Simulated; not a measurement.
# The cost of calculations on C3H2FNa

C3H2FNa has 7 atoms, and is taken here as neutral and with spin multiplicity 1. A run at the r²SCAN-D4/def2-SVP level (81 basis functions) needed 2.9 s, on 1 thread of an Arm Neoverse V1.

Neighbour distances include: Na–F 2.00 Å, Na–C 2.17 to 2.83 Å, C–F 1.52 Å, C–C 1.33 to 1.50 Å. Single points, computed with an electronic-structure code. Each run used 1 thread of an Arm Neoverse V1.

| Method | Basis | Energy (hartree) | Wall time | Notes |
| --- | --- | --- | --- | --- |
| r²SCAN-D4 | def2-SVP (81 functions) | −377.19388 | 2.9 s | no search from other starts |
| HF | STO-3G (31 functions) | −371.14512 | 0.18 s |  |

No ratio is drawn from the two times, since the runs differ in settings.

The r²SCAN-D4/def2-SVP run was launched with `dft run input.yaml --threads 1 --pin off --max-ram 2610MiB --events-out events.jsonl --progress --plain --runs-dir runs`.

Times are wall-clock times, each measured once on a host shared with other jobs, which makes it rough. The times of the program are those of a development build of December 2026. Unless noted, its times include a search for a lower state from other starts. Results belong to these settings; their convergence is not shown here.
